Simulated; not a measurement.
# What PBE and CCSD(T) cost for CH5BSi2

CH5BSi2 has 9 atoms, and is taken here as neutral and with spin multiplicity 1. A run at the CCSD(T)/def2-TZVPP level (216 basis functions) took 61 s, on 2 threads of an Arm Neoverse V1. Every run below took under five minutes.

Neighbour distances: Si–C 1.72 to 1.85 Å, B–C 1.49 Å, Si–H 1.48 to 1.49 Å. Single points, run with an electronic-structure code. Settings: def2-TZVPP (216 functions). Hardware for each run: 2 threads of an Arm Neoverse V1.

| Method | Energy (hartree) | Correlation energy (hartree) | HOMO–LUMO gap (eV) | Wall time | Notes |
| --- | --- | --- | --- | --- | --- |
| PBE-D4 | −644.43568 | – | – | 3.4 s |  |
| r²SCAN-D4 | −644.73428 | – | – | 7.0 s |  |
| B3LYP-D4 | −644.89939 | – | – | 3.6 s |  |
| PBE0-D4 | −644.50329 | – | 2.90 | 4.0 s |  |
| ωB97M-V | −644.75742 | – | – | 11 s |  |
| CCSD(T) | −643.78386 | −0.55302 | – | 61 s | 12 frozen orbitals |

With matching settings and hardware, r²SCAN-D4 took about 2.1 times as long as PBE-D4, ωB97M-V about 3.3 times and CCSD(T) about 18 times.

The CCSD(T) run was launched with `dft run in.yaml --threads 2 --pin off --events-out ev --progress --plain --max-ram 4352MiB`.

Each time is the wall time of a single run on a shared host, where other jobs can slow it. The program was a development build of December 2026, and later builds may differ in speed. Unless noted, its times include a search for a lower state from other starts. Results belong to these settings; their convergence is not shown here.
